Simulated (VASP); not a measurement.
# Timings for MgCd5: LDA and r²SCAN

The system is a crystal of composition MgCd5. A run at the r²SCAN level (6 atoms, 5×5×4 k mesh) finished in 3.3 min in VASP, with 1 MPI rank on an AMD EPYC 7R13 (Zen 3). Every run below took under five minutes.

Starting cell: 6 atoms, space group P-62m, edges of 5.183, 5.183 and 5.564 Å, angles of 90°, 90° and 120°, 21.58 Å³ per atom. Relaxation of cell and atoms, run with VASP 6.6.1. Settings: plane waves to 600 eV with PAW (Cd, Mg); a 6×6×5 k mesh; no spin polarisation. LDA took 3.7 min with 1 MPI rank on an Intel Xeon 6975P-C (Granite Rapids). Result: relaxed volume 19.88 Å³/atom, no gap.

A busy host probably lengthened the run of LDA.

The cell is the same as at the start above. Single point with forces, stress and fields on a grid, run with VASP 6.6.1. Settings: plane waves to 520 eV with PAW (Cd, Mg); a 5×5×4 k mesh; no spin polarisation. r²SCAN took 3.3 min with 1 MPI rank on an AMD EPYC 7R13 (Zen 3). Result: no gap, pressure 0.1 GPa, largest force 0.088 eV/Å.

The time of r²SCAN includes a first step with PBE, which took 40 s.

Each step of the r²SCAN run was launched with `mpirun -np 1 vasp_std > vasp.out`.

Times are wall-clock times, each measured once on a host shared with other jobs, which makes it rough. Results belong to these settings; their convergence is not shown here.
